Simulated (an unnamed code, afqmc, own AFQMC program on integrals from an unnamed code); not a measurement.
Timings for CH5ClO2STi: PBE, CCSD(T) and more

CH5ClO2STi has 11 atoms, and is taken here as neutral and with spin multiplicity 3, which need not be its ground state. A run at the CCSD(T)/def2-TZVPP level (311 basis functions) needed 47 s in the unnamed code, on one NVIDIA H100 GPU and 1 thread of an AMD EPYC 7R13 (Zen 3).

Neighbour distances include: Ti–Cl 2.21 Å, Ti–S 2.27 Å, Ti–O 1.75 to 1.76 Å, C–S 1.83 Å. The geometry need not be a minimum. Single points, run with the unnamed code. Settings: unrestricted. Hardware for each run: one NVIDIA H100 GPU and 1 thread of an AMD EPYC 7R13 (Zen 3).

Method   Basis                       Energy (hartree)  Correlation energy (hartree)  Wall time  Notes
PBE      def2-TZVP (242 functions)   −1898.85683       –                             9.0 s
r²SCAN   def2-TZVP (242 functions)   −1899.46765       –                             9.5 s
B3LYP    def2-TZVP (242 functions)   −1899.69575       –                             4.3 s
PBE0     def2-TZVP (242 functions)   −1898.93994       –                             6.0 s
ωB97M-V  def2-TZVP (242 functions)   −1899.46510       –                             9.5 s
B2PLYP   def2-TZVP (242 functions)   −1898.98942       –                             6.5 s      22 frozen orbitals
MP2      def2-QZVPP (554 functions)  −1897.46463       −1.21283                      19 s       22 frozen orbitals
CCSD(T)  def2-TZVPP (311 functions)  −1897.42795       −1.22437                      47 s       22 frozen orbitals

No ratio to PBE/def2-TZVP is drawn for the higher levels, because of different settings or searches for a lower state.

The geometry is the same as above. Single point, computed with afqmc (an in-house AFQMC program). Settings: def2-SVP (134 functions); unrestricted; 38 correlated electrons; integrals made beforehand; AFQMC/CISD (phaseless, with the CISD trial state; statistical error 0.75 millihartree) on one NVIDIA H100 GPU and 2 threads of an AMD EPYC 7R13 (Zen 3). Result: energy −1896.49731 hartree.

The CCSD(T)/def2-TZVPP run was launched with:
    dft run in.yaml --threads 1 --pin off --events-out ev --progress --plain --max-ram 15360MiB --backend cuda --devices 0, --max-vram 18GiB

Each time is the wall time of a single run on a shared host, where other jobs can slow it. Other jobs may have used the GPU too. The unnamed code was a development build of December 2026, and later builds may differ in speed. Unless noted, its times include a search for a lower state from other starts. Results belong to these settings; their convergence is not shown here.
